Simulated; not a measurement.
# CH3MgOSi: results and run times by method

CH3MgOSi has 7 atoms, and is taken here with a charge of +1 and with spin multiplicity 1. A run at the CCSD(T)/def2-TZVPP level (178 basis functions) finished in 69 s, on 2 threads of an Arm Neoverse V1. Every run below took under five minutes.

Neighbour distances include: Si–O 1.75 Å, Si–C 1.68 Å, Mg–O 1.99 Å, Mg–H 1.66 Å. Single points, run with an electronic-structure code. Settings: def2-TZVPP (178 functions). Each one ran with 2 threads of an Arm Neoverse V1.

| Method | Energy (hartree) | Correlation energy (hartree) | HOMO–LUMO gap (eV) | Wall time | Notes |
| --- | --- | --- | --- | --- | --- |
| PBE-D4 | −603.99452 | – | – | 2.1 s |  |
| r²SCAN-D4 | −604.27675 | – | – | 4.5 s |  |
| B3LYP-D4 | −604.44686 | – | – | 2.8 s |  |
| PBE0-D4 | −604.03204 | – | 2.62 | 3.0 s |  |
| ωB97M-V | −604.32249 | – | – | 16 s |  |
| CCSD(T) | −603.48357 | −0.75075 | – | 69 s | 8 frozen orbitals |

At the same numerical settings on the same kind of machine, r²SCAN-D4 took about 2.2 times as long as PBE-D4, ωB97M-V about 7.5 times and CCSD(T) about 34 times. The T1 diagnostic reaches 0.046, so coupled cluster is less dependable here than usual.

The CCSD(T) run was launched with `dft run in.yaml --threads 2 --pin off --events-out ev --progress --plain --max-ram 4352MiB`.

Times are wall-clock times, each measured once on a host shared with other jobs, which makes it rough. The times of the program are those of a development build of December 2026. Unless noted, its times include a search for a lower state from other starts. Results belong to these settings; their convergence is not shown here.
